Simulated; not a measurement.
# GaGeH4Cl at 2 levels of theory: results, times and hardware

GaGeH4Cl (SMILES [Cl][GaH][GeH3]) has 7 atoms, and is taken here as neutral and with spin multiplicity 3, which need not be its ground state. A run at the PBE0/def2-TZVPD level (190 basis functions) finished in 7.8 s, on 2 threads of an Intel Xeon 6975P-C (Granite Rapids). Every run below took under ten seconds.

Neighbour distances: Ga–Ge 2.43 Å, Ga–Cl 2.17 Å, Ge–H 1.54 Å, Ga–H 1.57 Å. Single point, computed with an electronic-structure code. Settings: def2-TZVPD (190 functions); unrestricted. PBE0 took 7.8 s on 2 threads of an Intel Xeon 6975P-C (Granite Rapids). Result: energy −4463.71448 hartree.

Another geometry was used too. Neighbour distances: Ga–Ge 2.44 Å, Ga–Cl 2.09 Å, Ge–H 1.51 Å, Ga–H 1.59 Å. Single point, computed with an electronic-structure code. Settings: def2-SVP (102 functions); unrestricted; no search from other starts. r²SCAN-D4 took 1.8 s on 2 threads of an Intel Xeon 6975P-C (Granite Rapids). Result: energy −4463.67203 hartree.

The PBE0/def2-TZVPD run was launched with `dft run input.yaml --threads 2 --pin off --max-ram 4350MiB --events-out events.jsonl --progress --plain --runs-dir runs`.

Each time is the wall time of a single run on a host shared with other jobs, which makes it rough. The times of the program are those of a development build of December 2026. Unless noted, its times include a search for a lower state from other starts. Results belong to these settings; their convergence is not shown here.
